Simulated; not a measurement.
# Ni3S4 at 7 levels of theory: results, times and hardware

Ni3S4 has 7 atoms, and is taken here as neutral and with spin multiplicity 1. A run at the MP2/def2-TZVP level (283 basis functions) needed 66 s, on 4 threads of an AMD EPYC 9R45 (Zen 5), building on an earlier run. Every run below took under five minutes.

Neighbour distances: Ni–Ni 2.30 to 2.36 Å, Ni–S 2.08 to 2.19 Å, S–S 2.08 to 2.26 Å. Single points, computed with an electronic-structure code. Settings: def2-TZVP (283 functions); no search from other starts; started from an earlier run. Each one ran with 4 threads of an AMD EPYC 9R45 (Zen 5).

| Method | Energy (hartree) | Correlation energy (hartree) | HOMO–LUMO gap (eV) | Dipole (D) | Wall time | Notes |
| --- | --- | --- | --- | --- | --- | --- |
| PBE-D4 | −6116.70716 | – | – | 3.35 | 4.1 s | also forces |
| revPBE-D4 | −6117.51703 | – | – | – | 3.0 s |  |
| r²SCAN-D4 | −6117.87892 | – | 0.11 | – | 7.0 s |  |
| HF | −6110.45611 | – | 8.74 | – | 61 s |  |
| HSE06-D4 | −6116.62368 | – | 1.40 | – | 10 s |  |
| PBE0-D4 | −6116.66405 | – | 2.17 | – | 16 s |  |
| MP2 | −6113.15476 | −2.69861 | – | – | 66 s | 35 frozen orbitals |

No ratio to PBE-D4 is drawn for the higher levels, since the runs differ in settings.

The MP2 run was launched with `dft run in.yaml --threads 4 --pin off --events-out ev --progress --plain --max-ram 4787MiB`.

Each time is the wall time of a single run on a shared host, where other jobs can slow it. The program was a development build of December 2026, and later builds may differ in speed. Results belong to these settings; their convergence is not shown here.
